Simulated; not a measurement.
# Ge4O6Cl4 at 2 levels of theory: results, times and hardware

Ge4O6Cl4 has 14 atoms, and is taken here with a charge of −1 and with spin multiplicity 2. A run at the PBE0-D4/def2-SVP level (284 basis functions) needed 43 s, on 4 threads of an Arm Neoverse V1.

Neighbour distances: Ge–Ge 3.00 Å, Ge–Cl 2.10 Å, Ge–O 1.78 Å. Single points, computed with an electronic-structure code. Settings: def2-SVP (284 functions); unrestricted; no search from other starts. Hardware for each run: 4 threads of an Arm Neoverse V1.
- PBE-D4 (started from an earlier run): 20 s; energy −10596.29750 hartree
- PBE0-D4: 43 s; energy −10596.63231 hartree

No cost ratio is given, since the runs differ in settings. The highest filled level lies above zero in at least one run, where the extra charge is then held only by the finite basis.

The PBE0-D4 run was launched with `dft run in.yaml --threads 4 --pin off --events-out ev --progress --plain --max-ram 6963MiB`.

Each time is the wall time of a single run on a host shared with other jobs, which makes it rough. The times of the program are those of a development build of December 2026. Results belong to these settings; their convergence is not shown here.
